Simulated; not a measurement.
# What HF and r²SCAN cost for C4H12B2O

C4H12B2O (SMILES CC(C)B[O+]1[BH2-]C1) has 19 atoms, and is taken here as neutral and with spin multiplicity 1. A run at the r²SCAN-D4/def2-SVP level (158 basis functions) needed 2.1 s, on 4 threads of an Arm Neoverse V1. Every run below took under ten seconds.

Neighbour distances include: C–O 1.43 Å, B–O 1.31 to 1.50 Å, C–C 1.53 to 1.54 Å, B–C 1.56 to 1.60 Å. Single points, run with an electronic-structure code. Hardware for each run: 4 threads of an Arm Neoverse V1.

| Method | Basis | Energy (hartree) | Wall time | Notes |
| --- | --- | --- | --- | --- |
| r²SCAN-D4 | def2-SVP (158 functions) | −284.17131 | 2.1 s | no search from other starts |
| HF | STO-3G (47 functions) | −279.25888 | 0.20 s |  |

No cost ratio is given, since the runs differ in settings.

The r²SCAN-D4/def2-SVP run was launched with `dft run input.yaml --threads 4 --pin off --max-ram 7830MiB --events-out events.jsonl --progress --plain --runs-dir runs`.

Times are wall-clock times, each measured once on a shared host, where other jobs can slow it. The program was a development build of December 2026, and later builds may differ in speed. Unless noted, its times include a search for a lower state from other starts. The results hold for the settings shown, and need not be converged.
